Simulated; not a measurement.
# The cost of calculations on C2H11B2N

C2H11B2N has 16 atoms, and is taken here as neutral and with spin multiplicity 1. A run at the r²SCAN-D4/def2-SVP level (125 basis functions) needed 2.6 s, on 2 threads of an Arm Neoverse V1. Every run below took under ten seconds.

Neighbour distances include: C–N 1.46 to 1.48 Å, B–N 1.60 Å, B–C 1.63 Å, N–H 1.02 Å. Single points, run with an electronic-structure code. Hardware for each run: 2 threads of an Arm Neoverse V1.

| Method | Basis | Energy (hartree) | Wall time | Notes |
| --- | --- | --- | --- | --- |
| r²SCAN-D4 | def2-SVP (125 functions) | −187.00148 | 2.6 s | no search from other starts |
| HF | STO-3G (36 functions) | −183.70601 | 0.20 s |  |

No cost ratio is given, since the runs differ in settings.

The r²SCAN-D4/def2-SVP run was launched with `dft run input.yaml --threads 2 --pin off --max-ram 4350MiB --events-out events.jsonl --progress --plain --runs-dir runs`.

Each time is the wall time of a single run on a host shared with other jobs, which makes it rough. The times of the program are those of a development build of December 2026. Unless noted, its times include a search for a lower state from other starts. The results hold for the settings shown, and need not be converged.
